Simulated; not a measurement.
# C2H: results and run times by method

C2H has 3 atoms, and is taken here with a charge of +1 and with spin multiplicity 5, which need not be its ground state. A run at the CCSD(T)/def2-TZVPP level (76 basis functions) took 0.80 s, on 4 threads of an AMD EPYC 7R43 (Zen 3), building on an earlier run. Every run below took under ten seconds.

Neighbour distances: C–C 1.44 Å, C–H 1.10 Å. Single points, run with an electronic-structure code. Settings: unrestricted; no search from other starts. Hardware for each run: 4 threads of an AMD EPYC 7R43 (Zen 3).

| Method | Basis | Energy (hartree) | Correlation energy (hartree) | Wall time | Notes |
| --- | --- | --- | --- | --- | --- |
| PBE-D4 | def2-TZVP (68 functions) | −75.99142 | – | 0.35 s | started from an earlier run |
| revPBE-D4 | def2-TZVP (68 functions) | −76.08735 | – | 0.35 s | started from an earlier run |
| r²SCAN-D4 | def2-TZVP (68 functions) | −76.06511 | – | 0.75 s | started from an earlier run |
| HF | STO-3G (11 functions) | −74.82719 | – | 0.10 s |  |
| B3LYP-D4 | def2-TZVP (68 functions) | −76.09555 | – | 0.35 s | started from an earlier run |
| LC-ωPBE | def2-TZVP (68 functions) | −76.03539 | – | 0.50 s | started from an earlier run |
| r²SCAN0-D4 | def2-TZVP (68 functions) | −76.05979 | – | 0.70 s | started from an earlier run |
| PBE-QIDH | def2-TZVP (68 functions) | −75.98652 | – | 0.45 s | 2 frozen orbitals; started from an earlier run |
| MP2 | def2-TZVP (68 functions) | −75.89401 | −0.15228 | 0.20 s | 2 frozen orbitals; started from an earlier run |
| RPA@PBE | def2-TZVP (68 functions) | −76.05506 | −0.32901 | 0.45 s | 2 frozen orbitals; started from an earlier run |
| CCSD(T) | def2-TZVPP (76 functions) | −75.92915 | −0.18706 | 0.80 s | 2 frozen orbitals; started from an earlier run |

No ratio to PBE-D4/def2-TZVP is drawn for the higher levels, because of different settings or a start from an earlier run.

Another geometry was used too. Neighbour distances: C–C 1.20 Å, C–H 1.07 Å. Single point, computed with an electronic-structure code. Settings: 6-31G (20 functions); restricted open-shell. full CI (2 frozen orbitals) took 8.0 s on 1 thread of an Arm Neoverse V2. Result: energy −75.68302 hartree.

The CCSD(T)/def2-TZVPP run was launched with `dft run in.yaml --threads 4 --pin off --events-out ev --progress --plain --max-ram 3916MiB`.

Each time is the wall time of a single run on a shared host, where other jobs can slow it. The program was a development build of December 2026, and later builds may differ in speed. Unless noted, its times include a search for a lower state from other starts. Results belong to these settings; their convergence is not shown here.
